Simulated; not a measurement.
How long does r²SCAN take for BNH4Se?

BNH4Se (SMILES [BH2-]1[NH2+][Se]1) has 7 atoms, and is taken here as neutral and with spin multiplicity 1. A run at the r²SCAN-D4/def2-SVP level (80 basis functions) needed 1.3 s, on 2 threads of an Arm Neoverse V1. Every run below took under ten seconds.

Neighbour distances include: N–Se 1.95 Å, B–Se 2.06 Å, B–N 1.53 Å, N–H 1.02 Å. Single points, run with an electronic-structure code. Each one ran with 2 threads of an Arm Neoverse V1.

Method     Basis                    Energy (hartree)  Wall time  Notes
r²SCAN-D4  def2-SVP (80 functions)  −2483.14879       1.3 s      no search from other starts
HF         STO-3G (32 functions)    −2454.00707       0.12 s

No cost ratio is given, since the runs differ in settings.

The r²SCAN-D4/def2-SVP run was launched with:
    dft run input.yaml --threads 2 --pin off --max-ram 4350MiB --events-out events.jsonl --progress --plain --runs-dir runs

Times are wall-clock times, each measured once on a host shared with other jobs, which makes it rough. The times of the program are those of a development build of December 2026. Unless noted, its times include a search for a lower state from other starts. The results hold for the settings shown, and need not be converged.
